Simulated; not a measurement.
# The cost of calculations on C9O9Ru3Se2

C9O9Ru3Se2 has 23 atoms, and is taken here with a charge of +1 and with spin multiplicity 2. A run at the PBE0-D4/def2-TZVP level (774 basis functions) finished in 15 s, on one NVIDIA H100 GPU and 2 threads of an AMD EPYC 7R13 (Zen 3). Every run below took under a minute.

Neighbour distances: Ru–Ru 2.85 to 2.87 Å, Ru–Se 2.53 to 2.57 Å, Ru–C 1.87 to 1.91 Å, C–O 1.16 Å. Single points, computed with an electronic-structure code. Settings: def2-TZVP (774 functions); unrestricted; no search from other starts; density fitting; core potential. Each run used one NVIDIA H100 GPU and 2 threads of an AMD EPYC 7R13 (Zen 3).
- PBE-D4 (started from an earlier run): 8.5 s; energy −6106.89498 hartree
- PBE0-D4: 15 s; energy −6106.77837 hartree
- r²SCANh-D4 (started from an earlier run): 11 s; energy −6107.96361 hartree

No ratio to PBE-D4 is drawn for PBE0-D4 or r²SCANh-D4, because of different settings or a start from an earlier run.

The PBE0-D4 run was launched with `dft run in.yaml --threads 2 --pin off --events-out ev --progress --plain --max-ram 22528MiB --backend cuda --devices 0, --max-vram 18GiB`.

Times are wall-clock times, each measured once on a host shared with other jobs, which makes it rough. Other jobs may have used the GPU too. The times of the program are those of a development build of December 2026. Results belong to these settings; their convergence is not shown here.
